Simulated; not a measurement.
# How long does CCSD(T) take for C6H18GeO4Si?

C6H18GeO4Si has 30 atoms, and is taken here as neutral and with spin multiplicity 1. A run at the CCSD(T)/def2-TZVP level (479 basis functions) finished in 1.7 min, on one NVIDIA H100 GPU and 4 threads of an AMD EPYC 7R13 (Zen 3).

Neighbour distances include: Ge–O 1.75 to 1.76 Å, Si–O 1.67 Å, C–O 1.42 Å, C–C 1.51 Å. Single points, run with an electronic-structure code. Each one ran with one NVIDIA H100 GPU and 4 threads of an AMD EPYC 7R13 (Zen 3).

| Method | Basis | Energy (hartree) | Dipole (D) | Wall time | Notes |
| --- | --- | --- | --- | --- | --- |
| LDA | def2-TZVPP | −2898.49867 | 1.46 | 3.2 s | also forces |
| PBE-D4 | def2-TZVPP | −2906.12307 | 1.43 | 3.2 s | also forces |
| B97M-V | def2-TZVPP | −2906.68541 | 1.54 | 4.8 s | also forces |
| r²SCAN-D4 | def2-TZVPP | −2906.90795 | 1.48 | 3.9 s | also forces |
| B3LYP-D4 | def2-TZVPP | −2907.35289 | 1.44 | 4.0 s | also forces |
| PBE0-D4 | def2-TZVPP | −2906.24807 | 1.43 | 4.7 s | also forces |
| ωB97M-V | def2-TZVPP | −2906.86927 | 1.46 | 5.9 s | also forces |
| B2PLYP | def2-TZVPP | −2906.32178 | – | 4.3 s |  |
| MP2 | def2-TZVPP | −2904.18588 | – | 3.4 s |  |
| CCSD(T) | def2-TZVP (479 functions) | −2904.31420 | – | 1.7 min |  |

No ratio to PBE-D4/def2-TZVPP is drawn for the higher levels, because of different settings or a GPU on a shared host.

Each time is the wall time of a single run on a host shared with other jobs, which makes it rough. Other jobs may have used the GPU too. The program was a development build of December 2026, and later builds may differ in speed. Unless noted, its times include a search for a lower state from other starts. Results belong to these settings; their convergence is not shown here.
